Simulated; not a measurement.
# Li10 at 5 levels of theory: results, times and hardware

Li10 has 10 atoms, and is taken here with a charge of −1 and with spin multiplicity 2. A run at the PBE-QIDH/def2-TZVPD level (170 basis functions) finished in 13 s, on 4 threads of an Arm Neoverse V1, building on an earlier run.

Neighbour distances: Li–Li 2.89 to 3.11 Å. Single points, computed with an electronic-structure code. Settings: def2-TZVPD (170 functions); unrestricted; no search from other starts; started from an earlier run. Hardware for each run: 4 threads of an Arm Neoverse V1.
- PBE (also forces): 12 s; energy −75.01366 hartree
- r²SCAN: 31 s; energy −75.17608 hartree
- HF: 6.0 s; energy −74.47984 hartree
- PBE0: 18 s; energy −75.04823 hartree
- PBE-QIDH (no frozen orbitals): 13 s; energy −75.05485 hartree

No ratio to PBE is drawn for r²SCAN, PBE0 or PBE-QIDH, since the runs differ in settings. The highest filled level lies above zero in at least one run, where the extra charge is then held only by the finite basis. ⟨S²⟩ of the unrestricted determinant reaches 2.70, against 0.75 for a pure spin state.

The PBE-QIDH run was launched with `dft run in.yaml --threads 4 --pin off --events-out ev --progress --plain --max-ram 3916MiB`.

Times are wall-clock times, each measured once on a host shared with other jobs, which makes it rough. The times of the program are those of a development build of December 2026. The results hold for the settings shown, and need not be converged.
